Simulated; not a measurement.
# The cost of calculations on ZnInBH4O

ZnInBH4O (SMILES [BH2][InH][O][ZnH]) has 8 atoms, and is taken here as neutral and with spin multiplicity 1. A run at the CCSD(T)/def2-TZVPP level (232 basis functions) took 14 s, on one NVIDIA H100 GPU and 2 threads of an AMD EPYC 7R13 (Zen 3).

Neighbour distances include: In–O 1.99 Å, In–B 2.24 Å, Zn–O 1.76 Å, In–H 1.73 Å. Single points, computed with an electronic-structure code. Settings: core potential.

| Method | Basis | Energy (hartree) | Correlation energy (hartree) | HOMO–LUMO gap (eV) | Dipole (D) | Wall time | Hardware | Notes |
| --- | --- | --- | --- | --- | --- | --- | --- | --- |
| LDA | def2-TZVPP (232 functions) | −2067.95130 | – | 2.31 | – | 1.8 s | 2 threads, AMD EPYC 7R13 (Zen 3) |  |
| BLYP-D4 | def2-TZVPP (232 functions) | −2072.04499 | – | 2.51 | – | 3.5 s | 2 threads, AMD EPYC 7R13 (Zen 3) |  |
| B97M-V | def2-TZVPP (232 functions) | −2071.65463 | – | 3.05 | – | 13 s | 2 threads, AMD EPYC 7R13 (Zen 3) |  |
| r²SCAN-D4 | def2-TZVPP (232 functions) | −2072.01951 | – | 3.06 | 1.29 | 6.5 s | 2 threads, AMD EPYC 7R13 (Zen 3) | also forces |
| CAM-B3LYP-D4 | def2-TZVPP (232 functions) | −2072.07158 | – | 7.12 | – | 6.0 s | 2 threads, AMD EPYC 7R13 (Zen 3) |  |
| HSE06-D4 | def2-TZVPP (232 functions) | −2071.63762 | – | 3.91 | – | 4.9 s | 2 threads, AMD EPYC 7R13 (Zen 3) |  |
| PBE0-D4 | def2-TZVPP (232 functions) | −2071.64666 | – | 4.69 | – | 4.7 s | 2 threads, AMD EPYC 7R13 (Zen 3) |  |
| PBE-QIDH | def2-TZVPP (232 functions) | −2071.17804 | – | – | – | 8.5 s | 2 threads, AMD EPYC 7R13 (Zen 3) | 15 frozen orbitals |
| MP2 | def2-QZVPP (416 functions) | −2070.34188 | −1.39947 | – | – | 8.5 s | 1 × NVIDIA H100 + 2 threads, AMD EPYC 7R13 (Zen 3) | 15 frozen orbitals |
| RPA@PBE | def2-TZVPP (232 functions) | −2070.44434 | −1.63993 | – | – | 7.5 s | 2 threads, AMD EPYC 7R13 (Zen 3) | 15 frozen orbitals |
| CCSD(T) | def2-TZVPP (232 functions) | −2070.04669 | −1.15315 | – | – | 14 s | 1 × NVIDIA H100 + 2 threads, AMD EPYC 7R13 (Zen 3) | 15 frozen orbitals |

With matching settings and hardware, PBE0-D4/def2-TZVPP took about 2.6 times as long as LDA/def2-TZVPP, PBE-QIDH/def2-TZVPP about 4.7 times and RPA@PBE/def2-TZVPP about 4.2 times. No ratio to LDA/def2-TZVPP is drawn for r²SCAN-D4/def2-TZVPP, MP2/def2-QZVPP or CCSD(T)/def2-TZVPP, since the runs differ in hardware or settings.

The CCSD(T)/def2-TZVPP run was launched with `dft run in.yaml --threads 2 --pin off --events-out ev --progress --plain --max-ram 32768MiB --backend cuda --devices 0, --max-vram 18GiB`.

Times are wall-clock times, each measured once on a shared host, where other jobs can slow it. Other jobs may have used the GPU too. The times of the program are those of a development build of December 2026. Unless noted, its times include a search for a lower state from other starts. Results belong to these settings; their convergence is not shown here.
